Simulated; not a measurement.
# How long does CCSD(T) take for CH5AlBFO?

CH5AlBFO (SMILES [CH3][AlH][O]BF) has 10 atoms, and is taken here as neutral and with spin multiplicity 1. A run at the CCSD(T)/def2-SVP level (99 basis functions) finished in 6.6 s, on 2 threads of an Arm Neoverse V1.

Neighbour distances include: Al–O 1.73 Å, Al–C 1.95 Å, B–F 1.34 Å, B–O 1.34 Å. Single points, run with an electronic-structure code. Each one ran with 2 threads of an Arm Neoverse V1.

| Method | Basis | Energy (hartree) | Correlation energy (hartree) | Wall time | Notes |
| --- | --- | --- | --- | --- | --- |
| MP2 | def2-TZVPP (236 functions) | −482.80838 | −0.83486 | 4.5 s | 9 frozen orbitals |
| CCSD(T) | def2-SVP (99 functions) | −482.30785 | −0.70981 | 6.6 s | 9 frozen orbitals |

No cost ratio is given, since the runs differ in settings.

Another geometry was used too. Neighbour distances include: Al–O 1.68 Å, Al–C 1.99 Å, B–F 1.33 Å, B–O 1.32 Å. Single point, computed with an electronic-structure code. Settings: def2-SVP (99 functions); no search from other starts. r²SCAN-D4 took 1.5 s on 2 threads of an Arm Neoverse V1. Result: energy −483.20863 hartree.

The CCSD(T)/def2-SVP run was launched with `dft run input.yaml --threads 2 --pin off --max-ram 4350MiB --events-out events.jsonl --progress --plain --runs-dir runs`.

Each time is the wall time of a single run on a shared host, where other jobs can slow it. The times of the program are those of a development build of December 2026. Unless noted, its times include a search for a lower state from other starts. The results hold for the settings shown, and need not be converged.
